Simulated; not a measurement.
# What PBE and HSE06 cost for In2SbN

The system is a crystal of composition In2SbN. A run at the HSE06 level (8 atoms, 4×4×4 k mesh) took 3.7 min, on one NVIDIA H100 GPU and 2 threads of an AMD EPYC 7R13 (Zen 3). Every run below took under five minutes.

Cell: 8 atoms, space group I-42d, edges of 6.889 Å, angles of 130°, 130° and 73.4°, 23.41 Å³ per atom. Single points with forces, stress and bands on a path, computed with an electronic-structure code. Settings: no spin polarisation.

| Method | Basis | k mesh | Gap (eV) | Pressure (GPa) | Largest force (eV/Å) | Wall time | Hardware | Notes |
| --- | --- | --- | --- | --- | --- | --- | --- | --- |
| PBE | PAW, 420 eV | 6×6×6 | none | 2.2 | 0.027 | 26 s | 2 threads, AMD EPYC 7R13 (Zen 3) | also fields on a grid |
| r²SCAN | PAW, 500 eV | 6×6×6 | none | 0.0 | 0.002 | 26 s | 2 threads, AMD EPYC 7R13 (Zen 3) |  |
| HSE06 | PAW, 420 eV | 4×4×4 | none | −0.7 | 0.017 | 3.7 min | 1 × NVIDIA H100 + 2 threads, AMD EPYC 7R13 (Zen 3) |  |

No ratio to PBE is drawn for r²SCAN or HSE06, since the runs differ in hardware or settings.

Starting cell: 8 atoms, space group I-42d, edges of 6.937 Å, angles of 129.6°, 129.6° and 74°, 24.15 Å³ per atom. Relaxation of cell and atoms, computed with an electronic-structure code. Further output: fields on a grid. Settings: plane waves to 500 eV with PAW; a 6×6×6 k mesh; no spin polarisation. r²SCAN took 93 s on 2 threads of an AMD EPYC 7R13 (Zen 3). Result: relaxed volume 23.41 Å³/atom, no gap.

The r²SCAN (relaxation) run was launched with `dft run input.yaml --threads 2 --pin off --max-ram 20275MiB --backend cpu --events-out ev --progress --plain --runs-dir out`.

Each time is the wall time of a single run on a shared host, where other jobs can slow it. Other jobs may have used the GPU too. The times of the program are those of a development build of December 2026. The results hold for the settings shown, and need not be converged.
